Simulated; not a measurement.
CHFSiTe at 6 levels of theory: results, times and hardware

CHFSiTe has 5 atoms, and is taken here as neutral and with spin multiplicity 1. A run at the CCSD(T)/def2-TZVPP level (168 basis functions) finished in 70 s, on 2 threads of an Arm Neoverse V1. Every run below took under five minutes.

Neighbour distances include: Si–Te 2.68 Å, C–Te 2.14 Å, Si–C 1.72 Å, C–F 1.32 Å. Single points, run with an electronic-structure code. Settings: def2-TZVPP (168 functions); core potential. Hardware for each run: 2 threads of an Arm Neoverse V1.

Method     Energy (hartree)  Correlation energy (hartree)  HOMO–LUMO gap (eV)  Wall time  Notes
PBE-D4     −695.76843        –                             –                   1.8 s
r²SCAN-D4  −696.06481        –                             –                   4.5 s
B3LYP-D4   −696.16328        –                             –                   3.2 s
PBE0-D4    −695.80086        –                             4.98                2.6 s
ωB97M-V    −695.96384        –                             –                   11 s
CCSD(T)    −694.78436        −1.00483                      –                   70 s       11 frozen orbitals

With matching settings and hardware, r²SCAN-D4 took about 2.5 times as long as PBE-D4, ωB97M-V about 6.1 times and CCSD(T) about 38 times.

The CCSD(T) run was launched with:
    dft run in.yaml --threads 2 --pin off --events-out ev --progress --plain --max-ram 4352MiB

Each time is the wall time of a single run on a host shared with other jobs, which makes it rough. The times of the program are those of a development build of December 2026. Unless noted, its times include a search for a lower state from other starts. The results hold for the settings shown, and need not be converged.
